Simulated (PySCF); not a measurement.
# How long does TPSSh take for RaCl2?

RaCl2 has 3 atoms, and is taken here as neutral and with spin multiplicity 1. A run at the TPSSh level (76 basis functions) needed 2.1 s in PySCF, on 2 threads of an Arm Neoverse V2, building on an earlier run. Every run below took under ten seconds.

Neighbour distances: Ra–Cl 2.82 Å. Single points with forces, computed with PySCF 2.14.0. Settings: Ra CRENBL with ECP78, Cl def2-SVP (76 functions); density fitting; started from an earlier run. Hardware for each run: 2 threads of an Arm Neoverse V2.
- HF: 1.1 s; energy −942.64097 hartree, HOMO–LUMO gap 9.59 eV, dipole 8.27 D
- TPSSh: 2.1 s; energy −944.40467 hartree, HOMO–LUMO gap 4.17 eV, dipole 7.50 D

No cost ratio is given, because of a start from an earlier run.

The TPSSh run was launched with `OMP_NUM_THREADS=2 python run.py`.

Each time is the wall time of a single run on a shared host, where other jobs can slow it. The results hold for the settings shown, and need not be converged.
